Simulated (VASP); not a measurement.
# What PBE and r²SCAN cost for RbC2N3

The system is a periodic cell of composition RbC2N3. A run at the r²SCAN level (24 atoms, 4×4×4 k mesh) needed 9.3 min in VASP, on one NVIDIA H100 GPU and 4 MPI ranks on an AMD EPYC 7R13 (Zen 3).

Cell: 24 atoms, space group Pbcm, edges of 8.561, 6.617 and 7.651 Å, angles of 90°, 18.06 Å³ per atom. Single points with forces, stress and field gradients, run with VASP 6.6.1. Settings: no spin polarisation. Each one ran with one NVIDIA H100 GPU and 4 MPI ranks on an AMD EPYC 7R13 (Zen 3).

| Method | Basis | k mesh | Gap (eV) | Pressure (GPa) | Largest force (eV/Å) | Wall time |
| --- | --- | --- | --- | --- | --- | --- |
| PBE | PAW (C, N, Rb_sv), 520 eV | 5×5×5 | 4.63 | 1.4 | 0.311 | 8.6 min |
| r²SCAN | PAW (C, N, Rb_sv), 580 eV | 4×4×4 | 5.02 | −0.8 | 0.417 | 9.3 min |

No cost ratio is given, since the runs differ in settings. The time of r²SCAN includes a first step with PBE, which took 4.5 min. A busy host probably lengthened the runs of PBE and r²SCAN.

Each step of the r²SCAN run was launched with `mpirun -np 4 vasp_std > vasp.out`.

Times are wall-clock times, each measured once on a shared host, where other jobs can slow it. Other jobs may have used the GPU too. Gaps are read on the k mesh, which can miss the band edges. Results belong to these settings; their convergence is not shown here.
